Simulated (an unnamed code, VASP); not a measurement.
What PBE cost for NbSiAs

The system is a crystal of composition NbSiAs.

Starting cell: 6 atoms, space group P4/nmm, edges of 3.491, 3.491 and 7.899 Å, angles of 90°, 16.04 Å³ per atom. Relaxations of cell and atoms, run with the unnamed code. Settings: no spin polarisation.

Method  Basis                         k mesh   Relaxed volume (Å³/atom)  Gap (eV)  Wall time  Hardware                                              Notes
LDA     PAW (an earlier set), 420 eV  9×9×4    15.58                     none      29 s       2 threads, Arm Neoverse V2
PBE     PAW (an earlier set), 420 eV  9×9×4    16.35                     none      31 s       2 threads, Arm Neoverse V2
r²SCAN  PAW (an earlier set), 500 eV  9×9×4    16.21                     none      81 s       2 threads, Intel Xeon Platinum 8259CL (Cascade Lake)
r²SCAN  PAW, 500 eV                   10×10×6  16.20                     none      4.7 min    1 thread, Arm Neoverse V1                             also fields on a grid

No ratio to PBE is drawn for r²SCAN (9×9×4 mesh) or r²SCAN (10×10×6 mesh), since the runs differ in hardware and settings.

Another cell: 6 atoms, space group P4/nmm, edges of 3.506, 3.506 and 7.906 Å, angles of 90°, 16.20 Å³ per atom. Single point with forces, stress and fields on a grid, run with VASP 6.6.1. Settings: plane waves to 400 eV with PAW (As, Nb_sv, Si); a 4×4×2 k mesh; no spin polarisation; HSE06. Result: no gap, pressure −3.5 GPa, largest force 0.083 eV/Å.

Each step of the HSE06 run was launched with:
    mpirun -np 1 vasp_std > vasp.out

Each time is the wall time of a single run on a shared host, where other jobs can slow it. The times of the unnamed code are those of a development build of December 2026. Results belong to these settings; their convergence is not shown here.
